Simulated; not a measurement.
# AuAg3 at 3 levels of theory: results, times and hardware

AuAg3 has 4 atoms, and is taken here with a charge of +1 and with spin multiplicity 2. A run at the PBE0-D4/def2-TZVP level (160 basis functions) needed 6.0 s, on 4 threads of an Arm Neoverse V1, building on an earlier run. Every run below took under ten seconds.

Neighbour distances: Au–Ag 2.76 Å, Ag–Ag 2.68 to 2.76 Å. Single points, computed with an electronic-structure code. Settings: def2-TZVP (160 functions); unrestricted; no search from other starts; core potential; started from an earlier run. Hardware for each run: 4 threads of an Arm Neoverse V1.

| Method | Energy (hartree) | Wall time |
| --- | --- | --- |
| PBE-D4 | −576.63468 | 4.1 s |
| r²SCAN-D4 | −576.75488 | 9.0 s |
| PBE0-D4 | −576.52976 | 6.0 s |

No ratio to PBE-D4 is drawn for r²SCAN-D4 or PBE0-D4, because of a start from an earlier run.

The PBE0-D4 run was launched with `dft run in.yaml --threads 4 --pin off --events-out ev --progress --plain --max-ram 3916MiB`.

Times are wall-clock times, each measured once on a shared host, where other jobs can slow it. The program was a development build of December 2026, and later builds may differ in speed. The results hold for the settings shown, and need not be converged.
